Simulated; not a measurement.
# C10H16CoN2O2S2 at 10 levels of theory: results, times and hardware

C10H16CoN2O2S2 has 33 atoms, and is taken here as neutral and with spin multiplicity 4, which need not be its ground state. A run at the RPA@PBE/def2-SVP level (343 basis functions) took 8.5 s, on one NVIDIA H100 GPU and 2 threads of an AMD EPYC 7R13 (Zen 3), building on an earlier run. Every run below took under a minute.

Neighbour distances include: Co–O 2.07 Å, Co–N 1.87 Å, C–S 1.61 Å, C–O 1.46 Å. Single points, run with an electronic-structure code. Settings: unrestricted; no search from other starts. Each run used one NVIDIA H100 GPU and 2 threads of an AMD EPYC 7R13 (Zen 3).

| Method | Basis | Energy (hartree) | Correlation energy (hartree) | Wall time | Notes |
| --- | --- | --- | --- | --- | --- |
| BLYP-D4 | def2-TZVP (649 functions) | −2830.08446 | – | 14 s | density fitting; started from an earlier run |
| PBE-D4 | def2-TZVP (649 functions) | −2828.83049 | – | 11 s | density fitting; started from an earlier run |
| B97M-V | def2-TZVP (649 functions) | −2829.62582 | – | 20 s | density fitting; started from an earlier run |
| r²SCAN-D4 | def2-TZVP (649 functions) | −2829.75968 | – | 19 s | density fitting; started from an earlier run |
| HF | 6-31G (211 functions) | −2822.63892 | – | 5.5 s |  |
| B3LYP-D4 | 6-31G (211 functions) | −2829.57322 | – | 7.5 s |  |
| PBE0-D4 | def2-TZVP (649 functions) | −2828.93087 | – | 12 s | density fitting; started from an earlier run |
| r²SCANh-D4 | def2-TZVP (649 functions) | −2829.70071 | – | 15 s | density fitting; started from an earlier run |
| MP2 | def2-SVP (343 functions) | −2824.87950 | −2.61367 | 6.5 s | 29 frozen orbitals; started from an earlier run |
| RPA@PBE | def2-SVP (343 functions) | −2826.20520 | −4.21620 | 8.5 s | 29 frozen orbitals; started from an earlier run |

No ratio to PBE-D4/def2-TZVP is drawn for the higher levels, because of different settings or a start from an earlier run.

The RPA@PBE/def2-SVP run was launched with `dft run in.yaml --threads 2 --pin off --events-out ev --progress --plain --max-ram 32768MiB --backend cuda --devices 0, --max-vram 18GiB`.

Times are wall-clock times, each measured once on a host shared with other jobs, which makes it rough. Other jobs may have used the GPU too. The times of the program are those of a development build of December 2026. Results belong to these settings; their convergence is not shown here.
